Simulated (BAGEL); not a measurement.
# What HF and B3LYP cost for B2H6O2

B2H6O2 (SMILES [BH2-]1[OH+][BH2-][OH+]1) has 10 atoms, and is taken here as neutral and with spin multiplicity 1. A run at the B3LYP/def2-SVP level (86 basis functions) needed 6.0 s in BAGEL, on 1 thread of an Arm Neoverse V2. Every run below took under ten seconds.

Neighbour distances: B–O 1.56 Å, O–H 0.96 Å, B–H 1.20 Å. Single points, computed with BAGEL 1.2.2. Settings: def2-SVP (86 functions); density fitting with qzvpp-jkfit. Each run used 1 thread of an Arm Neoverse V2.

| Method | Energy (hartree) | HOMO–LUMO gap (eV) | Dipole (D) | Wall time |
| --- | --- | --- | --- | --- |
| HF | −202.49707 | 16.16 | 3.10 | 0.78 s |
| B3LYP | −203.68107 | 8.52 | 2.92 | 6.0 s |
| PBE0 | −203.43430 | 9.12 | 2.95 | 5.7 s |

No ratio to HF is drawn for B3LYP or PBE0, because of a very short run.

The B3LYP run was launched with `BAGEL_NUM_THREADS=1 BAGEL input.json > input.out`.

Each time is the wall time of a single run on a shared host, where other jobs can slow it. Results belong to these settings; their convergence is not shown here.
